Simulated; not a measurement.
# The cost of calculations on C9H14BF4N

C9H14BF4N (SMILES CCCC[n+]1ccccc1.F[B-](F)(F)F) has 29 atoms, and is taken here as neutral and with spin multiplicity 3, which need not be its ground state. A run at the PBE0-D4/def2-SVP level (280 basis functions) needed 65 s, on 4 threads of an Arm Neoverse N1. Every run below took under five minutes.

Neighbour distances: B–F 1.37 to 1.43 Å, C–N 1.35 to 1.48 Å, C–C 1.38 to 1.53 Å, C–H 1.09 to 1.11 Å. No bond of normal length joins C9H14N and BF4, which come within 2.24 Å. Single points, run with an electronic-structure code. Settings: def2-SVP (280 functions); unrestricted; no search from other starts. Hardware for each run: 4 threads of an Arm Neoverse N1.
- PBE-D4 (started from an earlier run): 61 s; energy −828.89404 hartree
- PBE0-D4: 65 s; energy −828.94767 hartree

No ratio is drawn from the two times, since the runs differ in settings.

The PBE0-D4 run was launched with `dft run in.yaml --threads 4 --pin off --events-out ev --progress --plain --max-ram 6963MiB`.

Times are wall-clock times, each measured once on a host shared with other jobs, which makes it rough. The times of the program are those of a development build of December 2026. The results hold for the settings shown, and need not be converged.
